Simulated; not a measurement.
# PtIn2 at 2 levels of theory: results, times and hardware

The system is a crystal of composition PtIn2. A relaxation of cell and atoms at the r²SCAN level (6 atoms, 8×8×8 k mesh) needed 3.4 min, on 1 thread of an Arm Neoverse V2. Every run below took under five minutes.

Starting cell: 6 atoms, space group I4/mcm, edges of 5.602 Å, angles of 104.3°, 104.3° and 120.4°, 21.93 Å³ per atom. Relaxation of cell and atoms, run with an electronic-structure code. Settings: plane waves to 500 eV with PAW; an 8×8×8 k mesh; no spin polarisation. r²SCAN took 3.4 min on 1 thread of an Arm Neoverse V2. Result: relaxed volume 20.49 Å³/atom, no gap.

Starting cell: 6 atoms, space group I4/mcm, edges of 5.539 Å, angles of 104.3°, 104.3° and 120.4°, 21.20 Å³ per atom. Relaxation of cell and atoms, computed with an electronic-structure code. Settings: plane waves to 420 eV with PAW; an 8×8×8 k mesh; no spin polarisation. PBEsol took 2.4 min on 1 thread of an Arm Neoverse V1. Result: relaxed volume 20.10 Å³/atom, no gap.

The r²SCAN run was launched with `dft run input.yaml --threads 1 --pin off --max-ram 2560MiB --backend cpu --events-out ev --progress --plain --runs-dir out`.

Times are wall-clock times, each measured once on a shared host, where other jobs can slow it. The program was a development build of December 2026, and later builds may differ in speed. Results belong to these settings; their convergence is not shown here.
